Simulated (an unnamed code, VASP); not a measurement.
Al: results and run times by method

The system is a crystal of composition Al. A relaxation of cell and atoms at the r²SCAN level (2 atoms, 14×14×8 k mesh) needed 21 s in the unnamed code, on 2 threads of an Arm Neoverse V2.

Starting cell: 2 atoms, space group P6_3/mmc, edges of 2.837, 2.837 and 4.593 Å, angles of 90°, 90° and 120°, 16.00 Å³ per atom. Relaxation of cell and atoms, run with the unnamed code. Settings: plane waves to 500 eV with PAW; a 14×14×8 k mesh; no spin polarisation. r²SCAN took 21 s on 2 threads of an Arm Neoverse V2. Result: relaxed volume 16.00 Å³/atom, no gap.

Another cell: 2 atoms, space group Cmcm, edges of 5.349, 5.349 and 4.431 Å, angles of 90°, 90° and 129.3°, 49.09 Å³ per atom. Single point with forces and stress, run with VASP 6.6.1. Settings: plane waves to 520 eV with PAW (Al); a 6×6×5 k mesh; no spin polarisation; LDA. Result: no gap, pressure −3.3 GPa, largest force 0.065 eV/Å.

A busy host probably lengthened the run of LDA.

The r²SCAN run was launched with:
    dft run input.yaml --threads 2 --pin off --max-ram 5120MiB --backend cpu --events-out ev --progress --plain --runs-dir out

Each time is the wall time of a single run on a shared host, where other jobs can slow it. The times of the unnamed code are those of a development build of December 2026. Results belong to these settings; their convergence is not shown here.
